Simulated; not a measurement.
# How long does r²SCAN take for Pt2GeN2?

The system is a crystal of composition Pt2GeN2. A relaxation of cell and atoms at the r²SCAN+rVV10 level (10 atoms, 6×6×6 k mesh) took 80 s, on 4 threads of an Arm Neoverse V1. Every run below took under five minutes.

Starting cell: 10 atoms, space group I4/mcm, edges of 5.787 Å, angles of 110.5°, 110.5° and 107.5°, 14.91 Å³ per atom. Relaxation of cell and atoms, computed with an electronic-structure code. Further output: fields on a grid. Settings: plane waves to 500 eV with PAW; a 6×6×6 k mesh; no spin polarisation. r²SCAN+rVV10 took 80 s on 4 threads of an Arm Neoverse V1. Result: relaxed volume 15.00 Å³/atom, no gap.

Starting cell: 10 atoms, space group I4/mcm, edges of 5.260 Å, angles of 115.8°, 115.8° and 97.5°, 10.85 Å³ per atom. Relaxation of cell and atoms, computed with an electronic-structure code. Further output: fields on a grid. Settings: plane waves to 420 eV with PAW; a 6×6×6 k mesh; no spin polarisation. PBEsol took 91 s on 4 threads of an Arm Neoverse V1. Result: relaxed volume 14.91 Å³/atom, no gap.

The r²SCAN+rVV10 run was launched with `dft run input.yaml --threads 4 --pin off --max-ram 4608MiB --backend cpu --events-out ev --progress --plain --runs-dir out`.

Each time is the wall time of a single run on a shared host, where other jobs can slow it. The program was a development build of December 2026, and later builds may differ in speed. Results belong to these settings; their convergence is not shown here.
